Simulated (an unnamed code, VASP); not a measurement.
# What HSE06 cost for B33As32

The system is a supercell of composition B33As32 with a charge of −1 per cell. A run at the HSE06 level (65 atoms, 1×1×1 shifted k mesh) took 26 s in the unnamed code, on one NVIDIA GB300 GPU and 8 threads of an Arm Neoverse V2.

Cell: 65 atoms, edges of 9.536 Å, angles of 90°, 13.34 Å³ per atom. Single point with forces, populations and analysis of states, run with the unnamed code. Settings: plane waves to 420 eV with PAW; a 1×1×1 shifted k mesh; no spin polarisation; symmetry off. HSE06 took 26 s on one NVIDIA GB300 GPU and 8 threads of an Arm Neoverse V2. Result: largest force 0.251 eV/Å.

At one k point in this cell, the results of HSE06 may be off.

Cell: 65 atoms, edges of 9.536 Å, angles of 90°, 13.34 Å³ per atom. Its atoms' positions may differ from those above. Single point with forces and stress, computed with VASP 6.6.1. Settings: plane waves to 420 eV with PAW (As, B); a 1×1×1 shifted k mesh; no spin polarisation; symmetry off; PBEsol. Result: largest force 0.391 eV/Å.

A busy host probably lengthened the run of PBEsol.

The HSE06 run was launched with `dft run in.yaml --threads 8 --pin off --max-ram 118750MiB --runs-dir r --events-out ev --progress --plain --backend cuda --devices 0,`.

Each time is the wall time of a single run on a shared host, where other jobs can slow it. Other jobs may have used the GPU too. The times of the unnamed code are those of a development build of December 2026. The results hold for the settings shown, and need not be converged.
